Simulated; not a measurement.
# C4H2FN3 at 2 levels of theory: results, times and hardware

C4H2FN3 (SMILES N#Cn1nccc1F) has 10 atoms, and is taken here as neutral and with spin multiplicity 1. A run at the r²SCAN-D4/def2-SVP level (122 basis functions) took 2.7 s, on 2 threads of an Arm Neoverse V1. Every run below took under ten seconds.

Neighbour distances include: C–F 1.32 Å, N–N 1.35 Å, C–N 1.14 to 1.37 Å, C–C 1.36 to 1.41 Å. Single points, run with an electronic-structure code. Each run used 2 threads of an Arm Neoverse V1.

| Method | Basis | Energy (hartree) | HOMO–LUMO gap (eV) | Wall time | Notes |
| --- | --- | --- | --- | --- | --- |
| r²SCAN-D4 | def2-SVP (122 functions) | −417.11652 | 5.26 | 2.7 s | no search from other starts |
| HF | STO-3G (42 functions) | −409.95729 | – | 0.25 s |  |

No ratio is drawn from the two times, since the runs differ in settings.

The r²SCAN-D4/def2-SVP run was launched with `dft run input.yaml --threads 2 --pin off --max-ram 5220MiB --events-out events.jsonl --progress --plain --runs-dir runs`.

Each time is the wall time of a single run on a shared host, where other jobs can slow it. The times of the program are those of a development build of December 2026. Unless noted, its times include a search for a lower state from other starts. Results belong to these settings; their convergence is not shown here.
